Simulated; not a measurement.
# How long does CCSD(T) take for CH5BCaGe?

CH5BCaGe has 9 atoms, and is taken here as neutral and with spin multiplicity 1. A run at the CCSD(T)/def2-SVP level (109 basis functions) finished in 19 s, on 2 threads of an Intel Xeon at 2.7 GHz. Every run below took under a minute.

Neighbour distances include: Ca–Ge 2.76 Å, Ge–C 2.09 Å, B–Ge 2.44 Å, Ca–B 2.58 Å. Single points, run with an electronic-structure code. Each run used 2 threads of an Intel Xeon at 2.7 GHz.

| Method | Basis | Energy (hartree) | Correlation energy (hartree) | HOMO–LUMO gap (eV) | Dipole (D) | Wall time | Notes |
| --- | --- | --- | --- | --- | --- | --- | --- |
| PBE0 | def2-TZVPD (209 functions) | −2820.02390 | – | 2.21 | 7.40 | 8.1 s | also forces |
| MP2 | def2-TZVPP (216 functions) | −2818.32212 | −0.77458 | – | – | 14 s | 16 frozen orbitals |
| CCSD(T) | def2-SVP (109 functions) | −2817.79620 | −0.67140 | – | – | 19 s | 16 frozen orbitals |

No ratio to PBE0/def2-TZVPD is drawn for MP2/def2-TZVPP or CCSD(T)/def2-SVP, since the runs differ in settings.

The CCSD(T)/def2-SVP run was launched with `dft run input.yaml --threads 2 --pin off --max-ram 4350MiB --events-out events.jsonl --progress --plain --runs-dir runs`.

Each time is the wall time of a single run on a shared host, where other jobs can slow it. The times of the program are those of a development build of December 2026. Unless noted, its times include a search for a lower state from other starts. The results hold for the settings shown, and need not be converged.
